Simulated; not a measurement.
# What PBE and CCSD(T) cost for Al2H3Cl

Al2H3Cl has 6 atoms, and is taken here as neutral and with spin multiplicity 1. A run at the CCSD(T)/def2-TZVPP level (168 basis functions) finished in 14 s, on 2 threads of an Intel Xeon Platinum 8259CL (Cascade Lake).

Neighbour distances: Al–Cl 2.11 Å, Al–Al 2.58 Å, Al–H 1.58 to 1.65 Å. Single points, computed with an electronic-structure code. Settings: def2-TZVPP (168 functions). Each one ran with 2 threads of an Intel Xeon Platinum 8259CL (Cascade Lake).

| Method | Energy (hartree) | Correlation energy (hartree) | HOMO–LUMO gap (eV) | Wall time | Notes |
| --- | --- | --- | --- | --- | --- |
| PBE-D4 | −946.45560 | – | – | 2.0 s |  |
| r²SCAN-D4 | −946.83112 | – | – | 3.1 s |  |
| B3LYP-D4 | −946.99223 | – | – | 2.6 s |  |
| PBE0-D4 | −946.53844 | – | 5.00 | 3.1 s |  |
| ωB97M-V | −946.85381 | – | – | 7.0 s |  |
| CCSD(T) | −945.55091 | −0.41183 | – | 14 s | 15 frozen orbitals |

With matching settings and hardware, r²SCAN-D4 took about 1.5 times as long as PBE-D4, ωB97M-V about 3.5 times and CCSD(T) about 7.0 times.

The CCSD(T) run was launched with `dft run in.yaml --threads 2 --pin off --events-out ev --progress --plain --max-ram 4352MiB`.

Times are wall-clock times, each measured once on a host shared with other jobs, which makes it rough. The program was a development build of December 2026, and later builds may differ in speed. Unless noted, its times include a search for a lower state from other starts. Results belong to these settings; their convergence is not shown here.
